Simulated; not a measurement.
# Timings for CdH6: PBE and r²SCAN

The system is a crystal of composition CdH6. A run at the r²SCAN level (7 atoms, 4×4×4 k mesh) needed 22 s, on 1 thread of an Intel Xeon at 2.5 GHz (Skylake/Cascade Lake), building on an earlier run. Every run below took under a minute.

Cell: 7 atoms, space group Pm-3m, edges of 5.966 Å, angles of 90°, 30.34 Å³ per atom. Single points, computed with an electronic-structure code. Settings: no spin polarisation. Hardware for each run: 1 thread of an Intel Xeon at 2.5 GHz (Skylake/Cascade Lake).

| Method | Basis | k mesh | Gap (eV) | Pressure (GPa) | Wall time | Notes |
| --- | --- | --- | --- | --- | --- | --- |
| PBE | PAW, 420 eV | 2×2×2 | 3.77 | 0.0 | 3.3 s | also forces and stress |
| r²SCAN | PAW, 500 eV | 4×4×4 | 4.10 | – | 22 s | started from an earlier run; also analysis of states |

No cost ratio is given, since the runs differ in settings.

The r²SCAN run was launched with `dft run input.yaml --threads 1 --pin off --max-ram 2560MiB --backend cpu --events-out ev --progress --plain --runs-dir out`.

Each time is the wall time of a single run on a host shared with other jobs, which makes it rough. The program was a development build of December 2026, and later builds may differ in speed. Gaps are read on the k mesh, which can miss the band edges. The results hold for the settings shown, and need not be converged.
